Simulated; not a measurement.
# The cost of calculations on In4SeS

The system is a crystal of composition In4SeS. A run at the r²SCAN level (6 atoms, 12×12×4 k mesh) needed 54 s, on 1 thread of an AMD EPYC 7R43 (Zen 3). Every run below took under five minutes.

Cell: 6 atoms, space group P-3m1, edges of 4.165, 4.165 and 11.181 Å, angles of 90°, 90° and 120°, 28.00 Å³ per atom. Single points with forces and stress, computed with an electronic-structure code. Settings: a 12×12×4 k mesh; no spin polarisation. Each run used 1 thread of an AMD EPYC 7R43 (Zen 3).

| Method | Basis | Gap (eV) | Pressure (GPa) | Largest force (eV/Å) | Wall time | Notes |
| --- | --- | --- | --- | --- | --- | --- |
| PBE | PAW, 420 eV | none | 0.0 | 0.003 | 3.3 min | also bands on a path, DOS, Bader charges, populations and fields on a grid |
| r²SCAN | PAW, 500 eV | none | −1.3 | 0.025 | 54 s |  |

No cost ratio is given, since the runs differ in settings.

The r²SCAN run was launched with `dft run input.yaml --threads 1 --pin off --max-ram 2560MiB --backend cpu --events-out ev --progress --plain --runs-dir out`.

Times are wall-clock times, each measured once on a host shared with other jobs, which makes it rough. The times of the program are those of a development build of December 2026. The results hold for the settings shown, and need not be converged.
